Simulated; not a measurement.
# C2H6Ge2 at 11 levels of theory: results, times and hardware

C2H6Ge2 (SMILES [GeH3][C]#[C][GeH3]) has 10 atoms, and is taken here as neutral and with spin multiplicity 1. A run at the CCSD(T)/def2-TZVPP level (242 basis functions) took 3.0 min, on 4 threads of an Arm Neoverse V2. Every run below took under five minutes.

Neighbour distances: Ge–C 1.90 Å, C–C 1.21 Å, Ge–H 1.53 Å. Single points, run with an electronic-structure code. Hardware for each run: 4 threads of an Arm Neoverse V2.

| Method | Basis | Energy (hartree) | Correlation energy (hartree) | HOMO–LUMO gap (eV) | Wall time | Notes |
| --- | --- | --- | --- | --- | --- | --- |
| LDA | def2-TZVPP (242 functions) | −4226.69292 | – | 5.64 | 1.1 s |  |
| revPBE-D4 | def2-TZVPP (242 functions) | −4233.45532 | – | 5.72 | 1.8 s |  |
| B97M-V | def2-TZVPP (242 functions) | −4233.01324 | – | 6.14 | 7.5 s |  |
| r²SCAN-D4 | def2-TZVPP (242 functions) | −4233.71279 | – | 6.13 | 4.3 s | also forces |
| HSE06-D4 | def2-TZVPP (242 functions) | −4233.15329 | – | 6.99 | 3.1 s |  |
| PBE0-D4 | def2-TZVPP (242 functions) | −4233.15784 | – | 7.77 | 2.9 s |  |
| r²SCAN0-D4 | def2-TZVPP (242 functions) | −4233.66550 | – | 8.04 | 4.4 s |  |
| PBE-QIDH | def2-TZVPP (242 functions) | −4232.48873 | – | – | 5.5 s | 20 frozen orbitals |
| MP2 | def2-QZVPP (472 functions) | −4231.38529 | −1.36779 | – | 21 s | 20 frozen orbitals |
| RPA@PBE | def2-TZVPP (242 functions) | −4231.18907 | −1.33558 | – | 4.6 s | 20 frozen orbitals |
| CCSD(T) | def2-TZVPP (242 functions) | −4230.81707 | −0.88683 | – | 3.0 min | 20 frozen orbitals |

At the same numerical settings on the same kind of machine, PBE-QIDH/def2-TZVPP took about 4.8 times as long as LDA/def2-TZVPP, RPA@PBE/def2-TZVPP about 4.0 times and CCSD(T)/def2-TZVPP about 160 times. No ratio to LDA/def2-TZVPP is drawn for r²SCAN-D4/def2-TZVPP or MP2/def2-QZVPP, since the runs differ in settings.

The CCSD(T)/def2-TZVPP run was launched with `dft run in.yaml --threads 4 --pin off --events-out ev --progress --plain --max-ram 10444MiB`.

Each time is the wall time of a single run on a host shared with other jobs, which makes it rough. The times of the program are those of a development build of December 2026. Unless noted, its times include a search for a lower state from other starts. Results belong to these settings; their convergence is not shown here.
